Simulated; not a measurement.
# AlSi4: results and run times by method

AlSi4 has 5 atoms, and is taken here with a charge of +1 and with spin multiplicity 1. A run at the CCSD(T)/def2-TZVPP level (210 basis functions) took 31 s, on 4 threads of an Arm Neoverse V1, building on an earlier run. Every run below took under a minute.

Neighbour distances: Si–Si 2.25 to 2.29 Å, Al–Si 2.51 to 2.60 Å. Single points, computed with an electronic-structure code. Settings: no search from other starts. Each one ran with 4 threads of an Arm Neoverse V1.

| Method | Basis | Energy (hartree) | Correlation energy (hartree) | HOMO–LUMO gap (eV) | Wall time | Notes |
| --- | --- | --- | --- | --- | --- | --- |
| PBE-D4 | def2-TZVP (185 functions) | −1399.39536 | – | 0.90 | 2.2 s | started from an earlier run; also forces |
| B97M-V | def2-TZVP (185 functions) | −1399.73676 | – | 1.09 | 7.5 s | started from an earlier run |
| r²SCAN-D4 | def2-TZVP (185 functions) | −1399.94810 | – | 1.04 | 4.5 s | started from an earlier run |
| HF | STO-3G (45 functions) | −1381.07572 | – | 7.24 | 0.15 s |  |
| PBE0-D4 | def2-TZVP (185 functions) | −1399.49182 | – | 2.23 | 3.3 s | started from an earlier run |
| ωB97X-V | def2-TZVP (185 functions) | −1399.80338 | – | 5.87 | 8.0 s | started from an earlier run |
| PBE-QIDH | def2-TZVP (185 functions) | −1399.02317 | – | – | 5.5 s | 25 frozen orbitals; started from an earlier run |
| MP2 | def2-TZVP (185 functions) | −1397.76300 | −0.47641 | – | 2.6 s | 25 frozen orbitals; started from an earlier run |
| CCSD(T) | def2-TZVPP (210 functions) | −1397.84952 | −0.56268 | – | 31 s | 25 frozen orbitals; started from an earlier run |

No ratio to PBE-D4/def2-TZVP is drawn for the higher levels, since the runs differ in settings. The T1 diagnostic reaches 0.047, so coupled cluster is less dependable here than usual.

The CCSD(T)/def2-TZVPP run was launched with `dft run in.yaml --threads 4 --pin off --events-out ev --progress --plain --max-ram 4787MiB`.

Each time is the wall time of a single run on a host shared with other jobs, which makes it rough. The times of the program are those of a development build of December 2026. The results hold for the settings shown, and need not be converged.
